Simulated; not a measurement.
# What PBE and r²SCAN cost for ZrF3

The system is a crystal of composition ZrF3. A run at the r²SCAN level (4 atoms, 8×8×8 k mesh) finished in 21 s, on 1 thread of an Intel Xeon Platinum 8259CL (Cascade Lake).

Cell: 4 atoms, space group Pm-3m, edges of 4.243 Å, angles of 90°, 19.10 Å³ per atom. Single points with forces, stress and populations, run with an electronic-structure code. Settings: an 8×8×8 k mesh; spin-polarised. Each run used 1 thread of an Intel Xeon Platinum 8259CL (Cascade Lake).
- PBE (plane waves to 420 eV with PAW; started from an earlier run; also bands on a path, DOS and Bader charges): 72 s; no gap, pressure 0.0 GPa, net moment 1.00 μB
- r²SCAN (plane waves to 500 eV with PAW): 21 s; no gap, pressure −1.6 GPa, net moment 1.00 μB

No ratio is drawn from the two times, since the runs differ in settings.

The r²SCAN run was launched with `dft run input.yaml --threads 1 --pin off --max-ram 2560MiB --backend cpu --events-out ev --progress --plain --runs-dir out`.

Times are wall-clock times, each measured once on a shared host, where other jobs can slow it. The program was a development build of December 2026, and later builds may differ in speed. With spin, its times can include a search for a lower state. Some runs may not have reached the lowest state. The results hold for the settings shown, and need not be converged.
